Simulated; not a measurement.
# What HF and r²SCAN cost for Si3H3OCl

Si3H3OCl (SMILES Cl[Si]1=[SiH][SiH2]O1) has 8 atoms, and is taken here as neutral and with spin multiplicity 1. A run at the r²SCAN-D4/def2-SVP level (101 basis functions) needed 1.6 s, on 2 threads of an Intel Xeon 6975P-C (Granite Rapids). Every run below took under ten seconds.

Neighbour distances: Si–Cl 2.03 Å, Si–Si 2.32 to 2.37 Å, Si–O 1.61 to 1.72 Å, Si–H 1.47 to 1.51 Å. Single points, computed with an electronic-structure code. Each one ran with 2 threads of an Intel Xeon 6975P-C (Granite Rapids).

| Method | Basis | Energy (hartree) | HOMO–LUMO gap (eV) | Wall time | Notes |
| --- | --- | --- | --- | --- | --- |
| r²SCAN-D4 | def2-SVP (101 functions) | −1405.12174 | 1.85 | 1.6 s | no search from other starts |
| HF | STO-3G (44 functions) | −1386.98364 | – | 0.16 s |  |

No ratio is drawn from the two times, since the runs differ in settings.

The r²SCAN-D4/def2-SVP run was launched with `dft run input.yaml --threads 2 --pin off --max-ram 4350MiB --events-out events.jsonl --progress --plain --runs-dir runs`.

Times are wall-clock times, each measured once on a host shared with other jobs, which makes it rough. The program was a development build of December 2026, and later builds may differ in speed. Unless noted, its times include a search for a lower state from other starts. The results hold for the settings shown, and need not be converged.
